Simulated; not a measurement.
# SiNH4Cl3 at 12 levels of theory: results, times and hardware

SiNH4Cl3 has 9 atoms, and is taken here as neutral and with spin multiplicity 1. A run at the CCSD(T)/def2-TZVPP level (255 basis functions) took 1.7 min, on 8 threads of an Intel Xeon at 2.5 GHz. Every run below took under five minutes.

Neighbour distances: Si–Cl 2.03 to 2.04 Å, Si–N 1.69 Å, N–H 1.01 Å, H–H 0.75 Å. No bond of normal length joins SiNH2Cl3 and H2, which come within 2.85 Å. The geometry need not be a minimum. Single points, run with an electronic-structure code. Hardware for each run: 8 threads of an Intel Xeon at 2.5 GHz.

| Method | Basis | Energy (hartree) | Correlation energy (hartree) | HOMO–LUMO gap (eV) | Wall time | Notes |
| --- | --- | --- | --- | --- | --- | --- |
| BLYP-D4 | def2-TZVPP (255 functions) | −1727.48219 | – | – | 2.9 s |  |
| PBE-D4 | def2-TZVPP (255 functions) | −1726.72441 | – | – | 2.9 s |  |
| B97M-V | def2-TZVPP (255 functions) | −1727.06423 | – | – | 8.6 s |  |
| r²SCAN-D4 | def2-TZVPP (255 functions) | −1727.35957 | – | – | 4.9 s |  |
| HF | STO-3G (45 functions) | −1705.54425 | – | – | 0.51 s |  |
| B3LYP-D4 | def2-TZVPP (255 functions) | −1727.58328 | – | – | 5.5 s |  |
| PBE0-D4 | def2-TZVPP (255 functions) | −1726.86933 | – | 8.60 | 5.0 s |  |
| ωB97M-V | def2-TZVPP (255 functions) | −1727.39180 | – | – | 9.0 s |  |
| PBE-QIDH | def2-TZVPP (255 functions) | −1726.52536 | – | – | 7.0 s | 21 frozen orbitals |
| MP2 | def2-QZVPP (457 functions) | −1725.52209 | −1.01223 | – | 24 s | 21 frozen orbitals |
| RPA@PBE | def2-TZVPP (255 functions) | −1725.91791 | −1.51970 | – | 6.0 s | 21 frozen orbitals |
| CCSD(T) | def2-TZVPP (255 functions) | −1725.48605 | −1.02674 | – | 1.7 min | 21 frozen orbitals |

On like hardware and at like settings, PBE-QIDH/def2-TZVPP took about 2.4 times as long as PBE-D4/def2-TZVPP, RPA@PBE/def2-TZVPP about 2.1 times and CCSD(T)/def2-TZVPP about 36 times. No ratio to PBE-D4/def2-TZVPP is drawn for MP2/def2-QZVPP, since the runs differ in settings.

The CCSD(T)/def2-TZVPP run was launched with `dft run in.yaml --threads 8 --pin off --events-out ev --progress --plain --max-ram 19148MiB`.

Times are wall-clock times, each measured once on a host shared with other jobs, which makes it rough. The times of the program are those of a development build of December 2026. Unless noted, its times include a search for a lower state from other starts. The results hold for the settings shown, and need not be converged.
